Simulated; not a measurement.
# Si3H4O: results and run times by method

Si3H4O (SMILES O1[SiH][SiH+][SiH2]1) has 8 atoms, and is taken here with a charge of +1 and with spin multiplicity 2. A run at the CCSD(T)/def2-SVP level (88 basis functions) took 8.7 s, on 2 threads of an Intel Xeon Platinum 8259CL (Cascade Lake). Every run below took under ten seconds.

Neighbour distances: Si–Si 2.26 to 2.39 Å, Si–O 1.65 to 1.74 Å, Si–H 1.48 Å. Single points, run with an electronic-structure code. Settings: unrestricted. Hardware for each run: 2 threads of an Intel Xeon Platinum 8259CL (Cascade Lake).
- MP2 (def2-TZVPP, 213 functions; 16 frozen orbitals): 9.6 s; energy −944.35526 hartree, correlation energy −0.54061 hartree
- CCSD(T) (def2-SVP, 88 functions; 16 frozen orbitals): 8.7 s; energy −943.89262 hartree, correlation energy −0.49178 hartree

No cost ratio is given, since the runs differ in settings.

Another geometry was used too. Neighbour distances: Si–Si 2.35 to 2.49 Å, Si–O 1.63 to 1.67 Å, Si–H 1.45 to 1.49 Å. Single point, computed with an electronic-structure code. Settings: def2-SVP (88 functions); unrestricted; no search from other starts. r²SCAN-D4 took 2.8 s on 2 threads of an Intel Xeon Platinum 8259CL (Cascade Lake). Result: energy −945.35870 hartree.

The CCSD(T)/def2-SVP run was launched with `dft run input.yaml --threads 2 --pin off --max-ram 4350MiB --events-out events.jsonl --progress --plain --runs-dir runs`.

Times are wall-clock times, each measured once on a host shared with other jobs, which makes it rough. The program was a development build of December 2026, and later builds may differ in speed. Unless noted, its times include a search for a lower state from other starts. Results belong to these settings; their convergence is not shown here.
